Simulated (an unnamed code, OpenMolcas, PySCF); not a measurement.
# B2 at 17 levels of theory: results, times and hardware

B2 has 2 atoms, and is taken here with a charge of +1 and with spin multiplicity 2. A run at the full CI/cc-pVTZ level (60 basis functions) finished in 2.2 min in the unnamed code, on 1 thread of an Arm Neoverse V1.

No bond of normal length joins B and B, which come within 2.66 Å. The geometry need not be a minimum. Single points, computed with the unnamed code. Each one ran with 1 thread of an Arm Neoverse V1.

| Method | Basis | Energy (hartree) | Correlation energy (hartree) | Wall time | Notes |
| --- | --- | --- | --- | --- | --- |
| PBE | cc-pVTZ (60 functions) | −48.98803 | – | 1.5 s | unrestricted |
| B97M-V | cc-pVTZ (60 functions) | −49.10333 | – | 4.3 s | unrestricted |
| r²SCAN | cc-pVTZ (60 functions) | −49.03338 | – | 6.0 s | unrestricted |
| HF | cc-pVTZ (60 functions) | −48.82634 | – | 0.43 s | unrestricted |
| B3LYP | cc-pVTZ (60 functions) | −49.08492 | – | 0.69 s | unrestricted |
| PBE0 | cc-pVTZ (60 functions) | −48.99846 | – | 0.82 s | unrestricted |
| ωB97M-V | cc-pVTZ (60 functions) | −49.06690 | – | 2.9 s | unrestricted |
| B2PLYP | cc-pVTZ (60 functions) | −49.02927 | – | 1.1 s | 2 frozen orbitals; unrestricted |
| MP2 | 6-31G (18 functions) | −48.86819 | −0.06619 | 0.12 s | no frozen orbitals; restricted open-shell |
| RPA@PBE | cc-pVTZ (60 functions) | −49.05876 | −0.24630 | 2.5 s | 2 frozen orbitals; unrestricted |
| MRCISD+Q(3,3) | cc-pVTZ (60 functions) | −48.95975 | – | 1.7 s | frozen core; restricted open-shell |
| CCSD | cc-pVTZ (60 functions) | −48.95265 | −0.12631 | 1.4 s | 2 frozen orbitals; unrestricted |
| CCSD(T) | cc-pVTZ (60 functions) | −48.95602 | −0.12968 | 1.8 s | 2 frozen orbitals; unrestricted |
| CCSDT(Q) | cc-pVTZ (60 functions) | −48.95712 | −0.13078 | 21 s | 2 frozen orbitals; unrestricted |
| full CI | cc-pVTZ (60 functions) | −48.95712 | – | 2.2 min | 2 frozen orbitals; restricted open-shell |

No ratio to PBE/cc-pVTZ is drawn for the higher levels, because of different settings or searches for a lower state. CCSDT(Q)/cc-pVTZ lies 1.10 millihartree below CCSD(T)/cc-pVTZ.

Another geometry was used too. Neighbour distances: B–B 1.63 Å. Single points, run with the unnamed code. Settings: cc-pVQZ (110 functions); unrestricted. Hardware for each run: one NVIDIA H100 GPU and 2 threads of an AMD EPYC 7R13 (Zen 3).

| Method | Energy (hartree) | Correlation energy (hartree) | Wall time | Notes |
| --- | --- | --- | --- | --- |
| PBE | −48.99284 | – | 5.5 s |  |
| r²SCAN | −49.04822 | – | 8.0 s |  |
| PBE0 | −49.00392 | – | 3.3 s |  |
| B2PLYP | −49.02806 | – | 22 s | 2 frozen orbitals |
| RPA@PBE | −49.05131 | −0.23948 | 22 s | 2 frozen orbitals |

No ratio to PBE is drawn for the higher levels, because of searches for a lower state. ⟨S²⟩ of the unrestricted determinant reaches 1.59, against 0.75 for a pure spin state.

Another geometry was used too. Neighbour distances: B–B 1.41 Å. Single points, run with PySCF 2.14.0. Settings: 6-31G (18 functions); unrestricted. Each run used 1 thread of an Arm Neoverse V2.

| Method | Energy (hartree) | Correlation energy (hartree) | Notes |
| --- | --- | --- | --- |
| PBE | −48.91529 | – |  |
| r²SCAN | −48.96415 | – |  |
| B3LYP | −48.99012 | – |  |
| B2PLYP | −48.92549 | – | 2 frozen orbitals |
| MP2 | −48.77706 | −0.10297 | 2 frozen orbitals |
| CISD | −48.82132 | −0.14723 | 2 frozen orbitals |
| CCSD(T) | −48.83525 | −0.16116 | 2 frozen orbitals |
| CCSDT | −48.83626 | −0.16217 | 2 frozen orbitals |

No ratio to PBE is drawn for the higher levels, because of a very short run. ⟨S²⟩ of the unrestricted determinant reaches 1.76, against 0.75 for a pure spin state. CCSDT lies 1.01 millihartree below CCSD(T).

The geometry is the same as just above. Single points, computed with OpenMolcas 26.06. Settings: 3-21G (18 functions). Each run used 1 thread of an Arm Neoverse V2.

| Method | Energy (hartree) | Notes |
| --- | --- | --- |
| PBE | −48.62388 | unrestricted |
| r²SCAN | −48.66583 | unrestricted |
| HF | −48.49931 | unrestricted |
| B3LYP | −48.71127 | unrestricted |
| CCSD(T) | −48.56210 | 2 frozen orbitals; restricted open-shell |

⟨S²⟩ of the unrestricted determinant reaches 1.75, against 0.75 for a pure spin state.

The full CI/cc-pVTZ run was launched with `dft run in.yaml --threads 1 --pin off --events-out ev --progress --plain --max-ram 2393MiB`.

Each time is the wall time of a single run on a shared host, where other jobs can slow it. Other jobs may have used the GPU too. The times of the unnamed code are those of a development build of December 2026. Unless noted, its times include a search for a lower state from other starts. The results hold for the settings shown, and need not be converged.
